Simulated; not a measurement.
# The cost of calculations on C3H7BO2Si

C3H7BO2Si (SMILES C#C[SiH2]OBOC) has 14 atoms, and is taken here as neutral and with spin multiplicity 1. A run at the CCSD(T)/def2-SVP level (137 basis functions) finished in 17 s, on 4 threads of an Arm Neoverse V2. Every run below took under a minute.

Neighbour distances include: Si–O 1.67 Å, Si–C 1.83 Å, C–O 1.41 Å, B–O 1.35 to 1.37 Å. Single points, run with an electronic-structure code. Hardware for each run: 4 threads of an Arm Neoverse V2.

| Method | Basis | Energy (hartree) | Correlation energy (hartree) | Wall time | Notes |
| --- | --- | --- | --- | --- | --- |
| MP2 | def2-TZVPP (326 functions) | −582.39887 | −1.15514 | 5.7 s | 11 frozen orbitals |
| CCSD(T) | def2-SVP (137 functions) | −581.80969 | −1.01710 | 17 s | 11 frozen orbitals |

No ratio is drawn from the two times, since the runs differ in settings.

Another geometry was used too. Neighbour distances include: Si–O 1.61 Å, Si–C 1.86 Å, C–O 1.41 Å, B–O 1.33 to 1.34 Å. Single point, run with an electronic-structure code. Settings: def2-SVP (137 functions); no search from other starts. r²SCAN-D4 took 1.4 s on 4 threads of an Arm Neoverse V2. Result: energy −582.86918 hartree.

The CCSD(T)/def2-SVP run was launched with `dft run input.yaml --threads 4 --pin off --max-ram 7830MiB --events-out events.jsonl --progress --plain --runs-dir runs`.

Times are wall-clock times, each measured once on a host shared with other jobs, which makes it rough. The times of the program are those of a development build of December 2026. Unless noted, its times include a search for a lower state from other starts. Results belong to these settings; their convergence is not shown here.
